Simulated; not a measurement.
# The cost of calculations on Ge5Si3C8

The system is a periodic cell of composition Ge5Si3C8. A run at the HSE06 level (64 atoms, 1×1×1 shifted k mesh) finished in 36 s, on one NVIDIA H100 GPU and 2 threads of an AMD EPYC 7R13 (Zen 3). Every run below took under a minute.

Cell: 64 atoms, space group P1, edges of 8.973 Å, angles of 90°, 11.29 Å³ per atom. Single point with forces, populations and analysis of states, computed with an electronic-structure code. Settings: plane waves to 420 eV with PAW; a 1×1×1 shifted k mesh; no spin polarisation; symmetry off. HSE06 took 36 s on one NVIDIA H100 GPU and 2 threads of an AMD EPYC 7R13 (Zen 3). Result: largest force 0.055 eV/Å.

At one k point in this cell, the results of HSE06 may be off.

Starting cell: 64 atoms, space group P1, edges of 8.972 Å, angles of 90°, 11.28 Å³ per atom. Relaxation of the atoms and part of the cell, computed with an electronic-structure code. Further output: populations. Settings: plane waves to 420 eV with PAW; a 1×1×1 shifted k mesh; no spin polarisation; symmetry off. PBEsol took 20 s on one NVIDIA H100 GPU and 2 threads of an AMD EPYC 7R13 (Zen 3). Result: relaxed volume 11.29 Å³/atom, gap 2.43 eV.

The HSE06 run was launched with `dft run in.yaml --threads 2 --pin off --max-ram 20900MiB --runs-dir r --events-out ev --progress --plain --backend cuda --devices 0, --max-vram 18GiB`.

Times are wall-clock times, each measured once on a shared host, where other jobs can slow it. Other jobs may have used the GPU too. The program was a development build of December 2026, and later builds may differ in speed. Gaps are read on the k mesh, which can miss the band edges. The 1×1×1 mesh is coarse, and a denser one would cost more. Results belong to these settings; their convergence is not shown here.
